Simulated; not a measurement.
C5H9NO: results and run times by method

C5H9NO has 16 atoms, and is taken here with a charge of +1 and with spin multiplicity 2. A run at the CCSD(T)/def2-TZVPP level (343 basis functions) finished in 2.0 min, on one NVIDIA H100 GPU and 2 threads of an AMD EPYC 7R13 (Zen 3).

Neighbour distances: C–O 1.21 Å, C–N 1.36 to 1.44 Å, C–C 1.52 to 1.53 Å, C–H 1.09 to 1.10 Å. Single points, run with an electronic-structure code. Settings: unrestricted. Each one ran with one NVIDIA H100 GPU and 2 threads of an AMD EPYC 7R13 (Zen 3).

Method     Basis                       Energy (hartree)  Correlation energy (hartree)  Wall time  Notes
PBE-D4     def2-TZVPP (343 functions)  −325.35899        –                             11 s
r²SCAN-D4  def2-TZVPP (343 functions)  −325.57003        –                             9.5 s
B3LYP-D4   def2-TZVPP (343 functions)  −325.76933        –                             8.0 s
PBE0-D4    def2-TZVPP (343 functions)  −325.37900        –                             8.1 s
ωB97M-V    def2-TZVPP (343 functions)  −325.60525        –                             17 s
B2PLYP     def2-TZVPP (343 functions)  −325.46678        –                             13 s       7 frozen orbitals
MP2        def2-QZVPP (669 functions)  −325.04351        −1.27497                      21 s       7 frozen orbitals
CCSD(T)    def2-TZVPP (343 functions)  −325.07295        −1.31884                      2.0 min    7 frozen orbitals

No ratio to PBE-D4/def2-TZVPP is drawn for the higher levels, because of different settings or searches for a lower state. ⟨S²⟩ of the unrestricted determinant reaches 0.97, against 0.75 for a pure spin state.

Another geometry was used too. Neighbour distances: C–O 1.19 Å, C–N 1.43 to 1.48 Å, C–C 1.50 to 1.54 Å, C–H 1.10 to 1.12 Å. Single points, run with an electronic-structure code. Settings: def2-SVP (143 functions); unrestricted. Each run used 8 threads of an Arm Neoverse V2.

Method   Energy (hartree)  Correlation energy (hartree)  Wall time  Notes
PBE      −324.99380        –                             2.3 s
HF       −323.39103        –                             1.5 s
RPA@PBE  −324.93525        −1.62598                      5.1 s      7 frozen orbitals

No ratio to PBE is drawn for RPA@PBE, because of searches for a lower state. ⟨S²⟩ of the unrestricted determinant reaches 0.91, against 0.75 for a pure spin state.

The CCSD(T)/def2-TZVPP run was launched with:
    dft run in.yaml --threads 2 --pin off --events-out ev --progress --plain --max-ram 22528MiB --backend cuda --devices 0, --max-vram 18GiB

Each time is the wall time of a single run on a host shared with other jobs, which makes it rough. Other jobs may have used the GPU too. The program was a development build of December 2026, and later builds may differ in speed. Unless noted, its times include a search for a lower state from other starts. The results hold for the settings shown, and need not be converged.
